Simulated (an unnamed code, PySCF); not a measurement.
# Timings for C5H8NOS: CCSD(T) and more

C5H8NOS (SMILES COc1csc[n+]1C) has 16 atoms, and is taken here with a charge of +1 and with spin multiplicity 1. A run at the CCSD(T)/def2-SVP level (156 basis functions) finished in 51 s in the unnamed code, on 4 threads of an Arm Neoverse V1.

Neighbour distances include: C–S 1.68 to 1.72 Å, C–O 1.32 to 1.42 Å, C–N 1.33 to 1.44 Å, C–C 1.37 Å. NMR calculations with field gradients, computed with PySCF 2.14.0 (with in-house routines). Settings: pcSseg-1 (183 functions); density fitting.
- PW91 (also a triplet excitation and fields on a grid): mean C shielding 77.6 ppm, mean H shielding 26.50 ppm, HOMO–LUMO gap 3.45 eV
- PBE0: mean C shielding 81.1 ppm, mean H shielding 26.48 ppm, HOMO–LUMO gap 5.40 eV

Another geometry was used too. Neighbour distances include: C–S 1.69 to 1.73 Å, C–O 1.32 to 1.44 Å, C–N 1.34 to 1.47 Å, C–C 1.38 Å. Single points, computed with the unnamed code. Hardware for each run: 4 threads of an Arm Neoverse V1.
- MP2 (def2-TZVPP, 371 functions; 12 frozen orbitals): 13 s; energy −722.14804 hartree, correlation energy −1.41978 hartree
- CCSD(T) (def2-SVP, 156 functions; 12 frozen orbitals): 51 s; energy −721.47401 hartree, correlation energy −1.25389 hartree

No cost ratio is given, since the runs differ in settings.

Neighbour distances include: C–S 1.68 to 1.72 Å, C–O 1.32 to 1.42 Å, C–N 1.33 to 1.44 Å, C–C 1.37 Å. Single point, run with the unnamed code. Settings: def2-SVP (156 functions); no search from other starts. r²SCAN-D4 took 2.7 s on 4 threads of an Arm Neoverse V1. Result: energy −722.68612 hartree.

The CCSD(T)/def2-SVP run was launched with `dft run input.yaml --threads 4 --pin off --max-ram 7830MiB --events-out events.jsonl --progress --plain --runs-dir runs`.

Times are wall-clock times, each measured once on a host shared with other jobs, which makes it rough. The unnamed code was a development build of December 2026, and later builds may differ in speed. Unless noted, its times include a search for a lower state from other starts. Results belong to these settings; their convergence is not shown here.
